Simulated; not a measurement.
What r²SCAN and HSE06 cost for Si15C16N

The system is a supercell of composition Si15C16N. A run at the HSE06 level (32 atoms, 1×1×1 shifted k mesh) needed 13 s, on one NVIDIA H100 GPU and 4 threads of an AMD EPYC 7R13 (Zen 3). Every run below took under a minute.

Cell: 32 atoms, edges of 6.156, 6.156 and 10.076 Å, angles of 90°, 90° and 120°, 10.33 Å³ per atom. Single points with forces, populations and analysis of states, computed with an electronic-structure code. Settings: a 1×1×1 shifted k mesh; spin-polarised; symmetry off.

Method  Basis        Gap (eV)  Largest force (eV/Å)  Net moment (μB)  Wall time  Hardware
r²SCAN  PAW, 500 eV  1.17      0.505                 1.00             22 s       4 threads, AMD EPYC 7R13 (Zen 3)
HSE06   PAW, 420 eV  2.05      0.198                 1.00             13 s       1 × NVIDIA H100 + 4 threads, AMD EPYC 7R13 (Zen 3)

No ratio is drawn from the two times, since the runs differ in hardware and settings. At one k point in this cell, the results of HSE06 may be off.

The HSE06 run was launched with:
    dft run in.yaml --threads 4 --pin off --max-ram 42750MiB --runs-dir r --events-out ev --progress --plain --backend cuda --devices 0, --max-vram 37GiB

Each time is the wall time of a single run on a shared host, where other jobs can slow it. Other jobs may have used the GPU too. The program was a development build of December 2026, and later builds may differ in speed. With spin, its times can include a search for a lower state. Gaps lie between the cell's highest filled and lowest empty level on the k mesh. The 1×1×1 mesh is coarse, and a denser one would cost more. Results belong to these settings; their convergence is not shown here.
